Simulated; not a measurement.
How long does B3LYP take for AlSiH7SO?

AlSiH7SO has 11 atoms, and is taken here as neutral and with spin multiplicity 1. A geometry optimisation at the B3LYP-D4/def2-SVP level (103 basis functions) needed 68 s, on 2 threads of an Arm Neoverse V1. Every run below took under five minutes.

Neighbour distances at the start include: Si–O 1.65 Å, Al–O 1.76 Å, S–H 1.36 to 1.38 Å, Si–H 1.49 to 1.50 Å. No bond of normal length joins AlSiH5O and H2S, which come within 2.21 Å. Geometry optimisation, run with an electronic-structure code. Settings: def2-SVP (103 functions). B3LYP-D4 took 68 s on 2 threads of an Arm Neoverse V1. Result: energy −1009.35494 hartree, dipole 3.33 D.

Neighbour distances at the start include: Si–O 1.66 Å, Al–O 1.82 Å, S–H 1.36 Å, Si–H 1.51 Å. No bond of normal length joins AlSiH5O and H2S, which come within 2.27 Å. Geometry optimisation, computed with an electronic-structure code. Settings: def2-SVP (103 functions). PBE-D4 took 32 s on 2 threads of an Intel Xeon 6975P-C (Granite Rapids). Result: energy −1008.71800 hartree, dipole 3.49 D.

The B3LYP-D4 run was launched with:
    dft run input.yaml --threads 2 --pin off --max-ram 3072MiB --backend cpu --events-out ev --progress --plain --runs-dir out

Each time is the wall time of a single run on a host shared with other jobs, which makes it rough. The program was a development build of December 2026, and later builds may differ in speed. Unless noted, its times include a search for a lower state from other starts. The results hold for the settings shown, and need not be converged.
